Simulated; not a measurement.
# How long does r²SCAN take for GaNH2O?

GaNH2O (SMILES [NH+]1=[Ga-2][OH+]1) has 5 atoms, and is taken here as neutral and with spin multiplicity 1. A run at the r²SCAN-D4/def2-SVP level (70 basis functions) needed 2.6 s, on 1 thread of an AMD EPYC (Zen 3).

Neighbour distances include: Ga–O 2.29 Å, Ga–N 1.93 Å, N–O 1.49 Å, O–H 0.97 Å. Single points, run with an electronic-structure code. Hardware for each run: 1 thread of an AMD EPYC (Zen 3).

| Method | Basis | Energy (hartree) | Wall time | Notes |
| --- | --- | --- | --- | --- |
| r²SCAN-D4 | def2-SVP (70 functions) | −2055.54367 | 2.6 s | no search from other starts |
| HF | STO-3G (30 functions) | −2029.52312 | 1.0 s |  |

No ratio is drawn from the two times, since the runs differ in settings.

The r²SCAN-D4/def2-SVP run was launched with `dft run input.yaml --threads 1 --pin off --max-ram 2610MiB --events-out events.jsonl --progress --plain --runs-dir runs`.

Times are wall-clock times, each measured once on a host shared with other jobs, which makes it rough. The times of the program are those of a development build of December 2026. Unless noted, its times include a search for a lower state from other starts. Results belong to these settings; their convergence is not shown here.
